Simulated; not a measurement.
How long does r²SCAN take for C2H2AlFTe?

C2H2AlFTe (SMILES [F][AlH-]1[C]2=C[Te+]21) has 7 atoms, and is taken here as neutral and with spin multiplicity 1. A run at the r²SCAN-D4/def2-SVP level (96 basis functions) finished in 7.5 s, on 1 thread of an AMD EPYC (Zen 3). Every run below took under ten seconds.

Neighbour distances include: Al–Te 2.67 Å, C–Te 2.27 to 2.48 Å, Al–F 1.65 Å, Al–C 2.01 Å. Single points, run with an electronic-structure code. Each one ran with 1 thread of an AMD EPYC (Zen 3).

Method     Basis                    Energy (hartree)  Wall time  Notes
r²SCAN-D4  def2-SVP (96 functions)  −687.48452        7.5 s      no search from other starts; core potential
HF         STO-3G (53 functions)    −6960.13432       3.9 s

No cost ratio is given, since the runs differ in settings. A busy host probably lengthened the run of HF/STO-3G.

The r²SCAN-D4/def2-SVP run was launched with:
    dft run input.yaml --threads 1 --pin off --max-ram 2610MiB --events-out events.jsonl --progress --plain --runs-dir runs

Times are wall-clock times, each measured once on a host shared with other jobs, which makes it rough. The times of the program are those of a development build of December 2026. Unless noted, its times include a search for a lower state from other starts. Results belong to these settings; their convergence is not shown here.
